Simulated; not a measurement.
# How long does r²SCAN take for NH2O?

NH2O has 4 atoms, and is taken here with a charge of −1 and with spin multiplicity 1. A run at the r²SCAN-D4/def2-SVPD level (59 basis functions) finished in 1.1 s, on 1 thread of an Arm Neoverse V2. Every run below took under ten seconds.

Neighbour distances: N–O 1.29 Å. No bond of normal length joins NO, H and H, which come within 0.84 Å. Single points, run with an electronic-structure code. Hardware for each run: 1 thread of an Arm Neoverse V2.

| Method | Basis | Energy (hartree) | Wall time | Notes |
| --- | --- | --- | --- | --- |
| r²SCAN-D4 | def2-SVPD (59 functions) | −130.85118 | 1.1 s | no search from other starts |
| HF | STO-3G (12 functions) | −128.37961 | 0.08 s |  |

No cost ratio is given, since the runs differ in settings.

The r²SCAN-D4/def2-SVPD run was launched with `dft run input.yaml --threads 1 --pin off --max-ram 2610MiB --events-out events.jsonl --progress --plain --runs-dir runs`.

Each time is the wall time of a single run on a shared host, where other jobs can slow it. The times of the program are those of a development build of December 2026. Unless noted, its times include a search for a lower state from other starts. Results belong to these settings; their convergence is not shown here.
